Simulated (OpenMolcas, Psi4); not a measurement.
What BLYP cost for C2H2FP

C2H2FP (SMILES FC1=CP1) has 6 atoms, and is taken here as neutral and with spin multiplicity 1.

Neighbour distances include: C–P 1.83 to 1.86 Å, C–F 1.32 Å, C–C 1.30 Å, P–H 1.42 Å. Single points, run with OpenMolcas 26.06. Each run used 1 thread of an Intel Xeon Platinum 8488C (Sapphire Rapids).

Method  Basis                    Energy (hartree)  Correlation energy (hartree)  HOMO–LUMO gap (eV)  Dipole (D)  Wall time  Notes
BLYP    6-31G (44 functions)     −518.36014        –                             4.55                1.27        15 s       also forces
r²SCAN  6-31G** (70 functions)   −518.37013        –                             4.85                1.16        29 s       also forces
HF      def2-SVP (70 functions)  −516.71868        –                             13.14               1.36        6.6 s      also forces
B3LYP   6-31G* (68 functions)    −518.49954        –                             6.17                1.11        21 s       Cartesian functions; also forces
PBE0    def2-SVP (70 functions)  −517.95164        –                             6.79                1.13        20 s       also forces
MP2     pcseg-1 (70 functions)   −517.43638        −0.55360                      –                   –           5.4 s      8 frozen orbitals
CISD    cc-pVDZ (70 functions)   −517.48201        −0.50673                      –                   –           11 s       8 frozen orbitals

At the same numerical settings on the same kind of machine, PBE0/def2-SVP took about 3.0 times as long as HF/def2-SVP. No ratio to HF/def2-SVP is drawn for B3LYP/6-31G*, MP2/pcseg-1 or CISD/cc-pVDZ, since the runs differ in settings.

The geometry is the same as above. Single point, run with Psi4 1.11. Settings: aug-cc-pVDZ (114 functions), CCSD(T) (8 frozen orbitals). Result: energy −517.63088 hartree, correlation energy −0.64324 hartree.

The CCSD(T)/aug-cc-pVDZ run was launched with:
    python calc.py

Each time is the wall time of a single run on a host shared with other jobs, which makes it rough. Results belong to these settings; their convergence is not shown here.
